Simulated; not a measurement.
# Si2NH6OF: results and run times by method

Si2NH6OF (SMILES O[SiH2]N[SiH2]F) has 11 atoms, and is taken here as neutral and with spin multiplicity 1. A run at the CCSD(T)/def2-TZVPP level (261 basis functions) needed 3.4 min, on 4 threads of an Arm Neoverse V1. Every run below took under five minutes.

Neighbour distances include: Si–F 1.60 Å, Si–O 1.64 Å, Si–N 1.71 to 1.73 Å, Si–H 1.48 to 1.49 Å. Single points, run with an electronic-structure code. Each run used 4 threads of an Arm Neoverse V1.

| Method | Basis | Energy (hartree) | Correlation energy (hartree) | HOMO–LUMO gap (eV) | Dipole (D) | Wall time | Notes |
| --- | --- | --- | --- | --- | --- | --- | --- |
| LDA | def2-TZVPP (261 functions) | −808.73559 | – | 6.43 | – | 1.4 s |  |
| revPBE-D4 | def2-TZVPP (261 functions) | −812.52404 | – | 6.51 | – | 2.2 s |  |
| B97M-V | def2-TZVPP (261 functions) | −812.49506 | – | 7.08 | – | 9.5 s |  |
| r²SCAN-D4 | def2-TZVPP (261 functions) | −812.55361 | – | 7.30 | 1.94 | 6.0 s | also forces |
| HSE06-D4 | def2-TZVPP (261 functions) | −812.20606 | – | 7.96 | – | 3.8 s |  |
| PBE0-D4 | def2-TZVPP (261 functions) | −812.23016 | – | 8.74 | – | 3.6 s |  |
| ωB97X-V | def2-TZVPP (261 functions) | −812.54529 | – | 13.11 | – | 8.0 s |  |
| PBE-QIDH | def2-TZVPP (261 functions) | −812.03386 | – | – | – | 6.5 s | 13 frozen orbitals |
| MP2 | def2-QZVPP (491 functions) | −811.48291 | −1.02478 | – | – | 25 s | 13 frozen orbitals |
| RPA@PBE | def2-TZVPP (261 functions) | −811.88952 | −1.53145 | – | – | 6.0 s | 13 frozen orbitals |
| CCSD(T) | def2-TZVPP (261 functions) | −811.44229 | −1.01482 | – | – | 3.4 min | 13 frozen orbitals |

On like hardware and at like settings, PBE-QIDH/def2-TZVPP took about 4.7 times as long as LDA/def2-TZVPP, RPA@PBE/def2-TZVPP about 4.3 times and CCSD(T)/def2-TZVPP about 150 times. No ratio to LDA/def2-TZVPP is drawn for r²SCAN-D4/def2-TZVPP or MP2/def2-QZVPP, since the runs differ in settings.

The CCSD(T)/def2-TZVPP run was launched with `dft run in.yaml --threads 4 --pin off --events-out ev --progress --plain --max-ram 10444MiB`.

Each time is the wall time of a single run on a shared host, where other jobs can slow it. The program was a development build of December 2026, and later builds may differ in speed. Unless noted, its times include a search for a lower state from other starts. Results belong to these settings; their convergence is not shown here.
